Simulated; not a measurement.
# The cost of calculations on LaC2

The system is a crystal of composition LaC2. A run at the r²SCAN level (6 atoms, 8×8×6 k mesh) finished in 13 s, on 1 thread of an AMD EPYC 9R45 (Zen 5).

Cell: 6 atoms, space group C2/c, edges of 4.072, 4.072 and 7.116 Å, angles of 102.8°, 102.8° and 65.5°, 17.26 Å³ per atom. Single points with forces and stress, run with an electronic-structure code. Settings: an 8×8×6 k mesh. Each one ran with 1 thread of an AMD EPYC 9R45 (Zen 5).

| Method | Basis | Gap (eV) | Pressure (GPa) | Largest force (eV/Å) | Wall time | Notes |
| --- | --- | --- | --- | --- | --- | --- |
| PBE+SOC | fully relativistic PAW, 420 eV | none | 0.0 | 0.005 | 79 s | noncollinear spin; also bands on a path, DOS, populations and fields on a grid |
| r²SCAN | PAW, 500 eV | none | −0.5 | 0.499 | 13 s | no spin polarisation |

No ratio is drawn from the two times, since the runs differ in settings.

The r²SCAN run was launched with `dft run input.yaml --threads 1 --pin off --max-ram 2560MiB --backend cpu --events-out ev --progress --plain --runs-dir out`.

Times are wall-clock times, each measured once on a host shared with other jobs, which makes it rough. The times of the program are those of a development build of December 2026. With spin, its times can include a search for a lower state. The results hold for the settings shown, and need not be converged.
